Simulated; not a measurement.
How long does r²SCAN take for MgY2S4?

The system is a crystal of composition MgY2S4. A run at the r²SCAN level (14 atoms, 8×8×3 k mesh) took 1.8 min, on 1 thread of an AMD EPYC 9R14 (Zen 4). Every run below took under five minutes.

Cell: 14 atoms, space group Cmc2_1, edges of 6.519, 6.519 and 12.845 Å, angles of 90°, 90° and 146.3°, 21.66 Å³ per atom. Single points with forces, stress, populations and field gradients, run with an electronic-structure code. Settings: an 8×8×3 k mesh; no spin polarisation. Hardware for each run: 1 thread of an AMD EPYC 9R14 (Zen 4).

Method  Basis        Gap (eV)  Pressure (GPa)  Largest force (eV/Å)  Wall time  Notes
PBE     PAW, 420 eV  1.35      0.5             0.048                 50 s
r²SCAN  PAW, 500 eV  1.72      0.0             0.034                 1.8 min    also fields on a grid

No cost ratio is given, since the runs differ in settings.

The r²SCAN run was launched with:
    dft run input.yaml --threads 1 --pin off --max-ram 3072MiB --backend cpu --events-out ev --progress --plain --runs-dir out

Times are wall-clock times, each measured once on a host shared with other jobs, which makes it rough. The program was a development build of December 2026, and later builds may differ in speed. Gaps are read on the k mesh, which can miss the band edges. Results belong to these settings; their convergence is not shown here.
